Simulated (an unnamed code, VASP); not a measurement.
# Ba2PN3: results and run times by method

The system is a crystal of composition Ba2PN3. A relaxation of cell and atoms at the r²SCAN+rVV10 level (6 atoms, 8×8×4 k mesh) took 5.3 min in the unnamed code, on 2 threads of an Arm Neoverse V2.

Starting cell: 6 atoms, space group Cm, edges of 5.141, 5.141 and 8.977 Å, angles of 133.9°, 133.9° and 39.9°, 17.14 Å³ per atom. Relaxation of cell and atoms, run with the unnamed code. Further output: fields on a grid. Settings: plane waves to 500 eV with PAW; an 8×8×4 k mesh; no spin polarisation. r²SCAN+rVV10 took 5.3 min on 2 threads of an Arm Neoverse V2. Result: relaxed volume 17.32 Å³/atom, no gap.

The cell is the same as at the start above. Single point with forces and stress, computed with VASP 6.6.1. Settings: plane waves to 600 eV with PAW (Ba_sv, N, P); a 6×6×4 k mesh; no spin polarisation; PBEsol. Result: no gap, pressure 2.0 GPa, largest force 0.168 eV/Å.

The r²SCAN+rVV10 run was launched with `dft run input.yaml --threads 2 --pin off --max-ram 2211MiB --backend cpu --events-out ev --progress --plain --runs-dir out`.

Each time is the wall time of a single run on a host shared with other jobs, which makes it rough. The unnamed code was a development build of December 2026, and later builds may differ in speed. Results belong to these settings; their convergence is not shown here.
